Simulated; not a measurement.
# How long does CCSD(T) take for Si2N2H5Cl2F?

Si2N2H5Cl2F (SMILES N[SiH](F)[Si](N)(Cl)Cl) has 12 atoms, and is taken here as neutral and with spin multiplicity 1. A run at the CCSD(T)/def2-TZVPP level (331 basis functions) needed 7.5 s, on one NVIDIA H100 GPU and 2 threads of an AMD EPYC 7R13 (Zen 3). Every run below took under ten seconds.

Neighbour distances include: Si–Cl 2.05 to 2.08 Å, Si–Si 2.34 Å, Si–F 1.61 Å, Si–N 1.69 Å. Single points, computed with an electronic-structure code. Each run used one NVIDIA H100 GPU and 2 threads of an AMD EPYC 7R13 (Zen 3).

| Method | Basis | Energy (hartree) | Correlation energy (hartree) | HOMO–LUMO gap (eV) | Dipole (D) | Wall time | Notes |
| --- | --- | --- | --- | --- | --- | --- | --- |
| PBE-D4 | def2-TZVPP (331 functions) | −1711.24891 | – | 5.39 | 0.88 | 3.1 s | also forces |
| r²SCAN-D4 | def2-TZVPP (331 functions) | −1711.93368 | – | 5.95 | 0.92 | 3.5 s | also forces |
| B3LYP-D4 | def2-TZVPP (331 functions) | −1712.23171 | – | 7.21 | 0.87 | 3.6 s | also forces |
| PBE0-D4 | def2-TZVPP (331 functions) | −1711.38561 | – | 7.60 | – | 3.4 s |  |
| ωB97X-V | def2-TZVPP (331 functions) | −1711.84533 | – | 12.03 | – | 4.2 s |  |
| B2PLYP | def2-TZVPP (331 functions) | −1711.50431 | – | – | – | 3.3 s | 23 frozen orbitals |
| MP2 | def2-QZVPP (601 functions) | −1709.97072 | −1.39981 | – | – | 5.5 s | 23 frozen orbitals |
| CCSD(T) | def2-TZVPP (331 functions) | −1709.91236 | −1.39563 | – | – | 7.5 s | 23 frozen orbitals |

No ratio to PBE-D4/def2-TZVPP is drawn for the higher levels, because of different settings or a GPU on a shared host. A busy host probably lengthened the run of PBE0-D4/def2-TZVPP.

The CCSD(T)/def2-TZVPP run was launched with `dft run in.yaml --threads 2 --pin off --events-out ev --progress --plain --max-ram 22528MiB --backend cuda --devices 0, --max-vram 18GiB`.

Times are wall-clock times, each measured once on a host shared with other jobs, which makes it rough. Other jobs may have used the GPU too. The program was a development build of December 2026, and later builds may differ in speed. Unless noted, its times include a search for a lower state from other starts. Results belong to these settings; their convergence is not shown here.
